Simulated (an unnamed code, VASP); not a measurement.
# LaSb4As3: results and run times by method

The system is a crystal of composition LaSb4As3. A relaxation of cell and atoms at the r²SCAN+rVV10 level (8 atoms, 6×6×2 k mesh) finished in 91 s in the unnamed code, on 4 threads of an Arm Neoverse V1.

Starting cell: 8 atoms, space group P4/mmm, edges of 4.236, 4.236 and 12.224 Å, angles of 90°, 27.42 Å³ per atom. Relaxation of cell and atoms, computed with the unnamed code. Settings: plane waves to 500 eV with PAW; a 6×6×2 k mesh; no spin polarisation. r²SCAN+rVV10 took 91 s on 4 threads of an Arm Neoverse V1. Result: relaxed volume 28.11 Å³/atom, no gap.

The cell is the same as at the start above. Single point with forces, stress and fields on a grid, computed with VASP 6.6.1. Settings: plane waves to 500 eV with PAW (As, La, Sb); a 6×6×2 k mesh; no spin polarisation; PBEsol. Result: no gap, pressure 0.1 GPa, largest force 0.010 eV/Å.

The r²SCAN+rVV10 run was launched with `dft run input.yaml --threads 4 --pin off --max-ram 4608MiB --backend cpu --events-out ev --progress --plain --runs-dir out`.

Times are wall-clock times, each measured once on a host shared with other jobs, which makes it rough. The unnamed code was a development build of December 2026, and later builds may differ in speed. Results belong to these settings; their convergence is not shown here.
